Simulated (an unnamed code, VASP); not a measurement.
# Ca2PdO3 at 2 levels of theory: results, times and hardware

The system is a crystal of composition Ca2PdO3. A run at the r²SCAN+SOC level (6 atoms, 5×5×5 k mesh) finished in 9.6 min in VASP, with 4 MPI ranks on an Intel Xeon Platinum 8488C (Sapphire Rapids).

Starting cell: 6 atoms, space group Immm, edges of 6.588 Å, angles of 151.2°, 145.6° and 45.4°, 12.92 Å³ per atom. Relaxation of cell and atoms, run with the unnamed code. Settings: plane waves to 420 eV with PAW; a 14×14×14 k mesh; no spin polarisation; PBEsol. Result: relaxed volume 12.89 Å³/atom, gap 0.13 eV.

Another cell: 6 atoms, space group Immm, edges of 3.617, 3.847 and 6.819 Å, angles of 106.4°, 105.4° and 90°, 14.58 Å³ per atom. Single point with forces, stress, populations and fields on a grid, computed with VASP 6.6.1. Settings: plane waves to 660 eV with PAW (Ca_sv, O, Pd); a 5×5×5 k mesh; noncollinear spin. r²SCAN+SOC took 9.6 min with 4 MPI ranks on an Intel Xeon Platinum 8488C (Sapphire Rapids). Result: pressure −1.2 GPa, largest force 3.404 eV/Å.

The forces show that the atoms are well away from equilibrium. The time of r²SCAN+SOC includes a first step with PBE, which took 2.1 min.

Each step of the r²SCAN+SOC run was launched with `mpirun -np 4 vasp_ncl > vasp.out`.

Each time is the wall time of a single run on a host shared with other jobs, which makes it rough. Gaps are read on the k mesh, which can miss the band edges. Results belong to these settings; their convergence is not shown here.
